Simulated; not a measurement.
# Timings for Sb2As2: PBE, CCSD(T) and more

Sb2As2 has 4 atoms, and is taken here with a charge of +1 and with spin multiplicity 2. A run at the CCSD(T)/def2-SVP level (116 basis functions) finished in 58 s, on 4 threads of an AMD EPYC 7R43 (Zen 3), building on an earlier run. Every run below took under a minute.

Neighbour distances: Sb–Sb 2.80 Å, Sb–As 2.64 Å, As–As 2.45 Å. Single points, computed with an electronic-structure code. Settings: unrestricted; no search from other starts; core potential; started from an earlier run. Each one ran with 4 threads of an AMD EPYC 7R43 (Zen 3).

| Method | Basis | Energy (hartree) | Correlation energy (hartree) | Wall time | Notes |
| --- | --- | --- | --- | --- | --- |
| PBE-D4 | def2-TZVP (196 functions) | −4951.44828 | – | 20 s |  |
| r²SCAN-D4 | def2-TZVP (196 functions) | −4952.27252 | – | 48 s |  |
| PBE0-D4 | def2-TZVP (196 functions) | −4951.58072 | – | 40 s |  |
| CCSD(T) | def2-SVP (116 functions) | −4946.86960 | −0.69696 | 58 s | 26 frozen orbitals |

No ratio to PBE-D4/def2-TZVP is drawn for r²SCAN-D4/def2-TZVP, PBE0-D4/def2-TZVP or CCSD(T)/def2-SVP, because of different settings or a start from an earlier run.

The CCSD(T)/def2-SVP run was launched with `dft run in.yaml --threads 4 --pin off --events-out ev --progress --plain --max-ram 3916MiB`.

Each time is the wall time of a single run on a shared host, where other jobs can slow it. The program was a development build of December 2026, and later builds may differ in speed. The results hold for the settings shown, and need not be converged.
